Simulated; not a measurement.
# C2H5NSSn at 11 levels of theory: results, times and hardware

C2H5NSSn has 10 atoms, and is taken here as neutral and with spin multiplicity 1. A run at the CCSD(T)/def2-TZVPP level (255 basis functions) needed 5.1 min, on 4 threads of an Arm Neoverse V2. Every run below took under ten minutes.

Neighbour distances include: Sn–N 2.26 Å, Sn–C 2.22 Å, C–S 1.62 Å, C–N 1.26 Å. Single points, computed with an electronic-structure code. Settings: core potential. Each run used 4 threads of an Arm Neoverse V2.

| Method | Basis | Energy (hartree) | Correlation energy (hartree) | HOMO–LUMO gap (eV) | Dipole (D) | Wall time | Notes |
| --- | --- | --- | --- | --- | --- | --- | --- |
| LDA | def2-TZVPP (255 functions) | −743.58718 | – | 1.61 | – | 1.9 s |  |
| revPBE-D4 | def2-TZVPP (255 functions) | −746.44331 | – | 1.71 | – | 2.9 s |  |
| B97M-V | def2-TZVPP (255 functions) | −746.36542 | – | 2.10 | – | 12 s |  |
| r²SCAN-D4 | def2-TZVPP (255 functions) | −746.45134 | – | 2.00 | 3.66 | 6.5 s | also forces |
| CAM-B3LYP-D4 | def2-TZVPP (255 functions) | −746.40326 | – | 6.04 | – | 4.8 s |  |
| HSE06-D4 | def2-TZVPP (255 functions) | −746.16852 | – | 2.90 | – | 4.5 s |  |
| PBE0-D4 | def2-TZVPP (255 functions) | −746.18506 | – | 3.66 | – | 4.0 s |  |
| PBE-QIDH | def2-TZVPP (255 functions) | −745.86824 | – | – | – | 9.0 s | 12 frozen orbitals |
| MP2 | def2-QZVPP (473 functions) | −745.28301 | −1.28446 | – | – | 36 s | 12 frozen orbitals |
| RPA@PBE | def2-TZVPP (255 functions) | −745.51516 | −1.60964 | – | – | 8.5 s | 12 frozen orbitals |
| CCSD(T) | def2-TZVPP (255 functions) | −745.08065 | −1.10083 | – | – | 5.1 min | 12 frozen orbitals |

With matching settings and hardware, PBE-QIDH/def2-TZVPP took about 4.7 times as long as LDA/def2-TZVPP, RPA@PBE/def2-TZVPP about 4.5 times and CCSD(T)/def2-TZVPP about 160 times. No ratio to LDA/def2-TZVPP is drawn for r²SCAN-D4/def2-TZVPP or MP2/def2-QZVPP, since the runs differ in settings.

The CCSD(T)/def2-TZVPP run was launched with `dft run in.yaml --threads 4 --pin off --events-out ev --progress --plain --max-ram 10444MiB`.

Each time is the wall time of a single run on a shared host, where other jobs can slow it. The times of the program are those of a development build of December 2026. Unless noted, its times include a search for a lower state from other starts. Results belong to these settings; their convergence is not shown here.
